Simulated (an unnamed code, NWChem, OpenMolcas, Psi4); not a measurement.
# Timings for SnH2Cl2: PBE, CCSD(T) and more

SnH2Cl2 has 5 atoms, and is taken here with a charge of −1 and with spin multiplicity 2. A run at the CCSD(T)/def2-SVPD level (102 basis functions) needed 2.8 min in the unnamed code, on 1 thread of an Arm Neoverse V2.

Neighbour distances: Sn–Cl 2.32 Å, Sn–H 1.70 Å. Single points, computed with the unnamed code. Settings: def2-SVPD (102 functions); unrestricted; core potential. Each run used 1 thread of an Arm Neoverse V2.

| Method | Energy (hartree) | Correlation energy (hartree) | Wall time | Notes |
| --- | --- | --- | --- | --- |
| PBE | −1135.30477 | – | 17 s |  |
| revPBE | −1135.56281 | – | 17 s |  |
| r²SCAN | −1135.71091 | – | 42 s |  |
| HF | −1133.26784 | – | 25 s |  |
| B3LYP | −1135.79270 | – | 26 s |  |
| HSE06 | −1135.37245 | – | 31 s |  |
| ωB97M-V | −1135.58785 | – | 4.0 min |  |
| B2PLYP | −1135.11800 | – | 26 s | 14 frozen orbitals |
| MP2 | −1133.69581 | −0.42797 | 19 s | 14 frozen orbitals |
| RPA@PBE | −1133.94662 | −0.71570 | 29 s | 14 frozen orbitals |
| CCSD(T) | −1133.74872 | −0.48087 | 2.8 min | 14 frozen orbitals |

No ratio to PBE is drawn for the higher levels, because of different settings or searches for a lower state. The highest filled level lies above zero in at least one run, where the extra charge is then held only by the finite basis. MP2 gives 89 % of the correlation energy of CCSD(T).

The geometry is the same as above. Single points, run with Psi4 1.11. Settings: def2-SVPD (102 functions); unrestricted; core potential.

| Method | Energy (hartree) | Correlation energy (hartree) | Notes |
| --- | --- | --- | --- |
| PBE | −1135.30477 | – |  |
| M06-L | −1135.84370 | – |  |
| HF | −1133.26784 | – |  |
| ωB97X-V | −1135.52493 | – |  |
| DSD-PBEP86 | −1134.54714 | – | 14 frozen orbitals; density fitting for correlation |
| MP2 | −1133.69581 | −0.42797 | 14 frozen orbitals |
| MP3 | −1133.73036 | −0.46252 | 14 frozen orbitals |

The highest filled level lies above zero in at least one run, where the extra charge is then held only by the finite basis.

The geometry is the same as above. Single points, run with OpenMolcas 26.06. Settings: def2-SVPD (102 functions); unrestricted; core potential. Each one ran with 1 thread of an Arm Neoverse V1.

| Method | Energy (hartree) |
| --- | --- |
| PBE | −1135.30478 |
| r²SCAN | −1135.71084 |
| HF | −1133.26784 |
| B3LYP | −1135.79271 |

The highest filled level lies above zero in at least one run, where the extra charge is then held only by the finite basis.

The geometry is the same as above. Single points, run with NWChem 7.3.0. Settings: def2-SVPD (102 functions); unrestricted; core potential. Hardware for each run: 1 thread of an Intel Xeon at 2.3 GHz.

| Method | Energy (hartree) | Correlation energy (hartree) | Notes |
| --- | --- | --- | --- |
| SVWN5 | −1132.37916 | – |  |
| HF | −1133.26784 | – |  |
| PBE0 | −1135.38958 | – |  |
| MP2 | −1133.69581 | −0.42797 | 14 frozen orbitals |

The highest filled level lies above zero in at least one run, where the extra charge is then held only by the finite basis.

The CCSD(T) run was launched with `dft run input.yaml --threads 1 --pin off --max-ram 3480MiB --events-out events.jsonl --progress --plain --runs-dir runs`.

Each time is the wall time of a single run on a host shared with other jobs, which makes it rough. The times of the unnamed code are those of a development build of December 2026. Unless noted, its times include a search for a lower state from other starts. The results hold for the settings shown, and need not be converged.
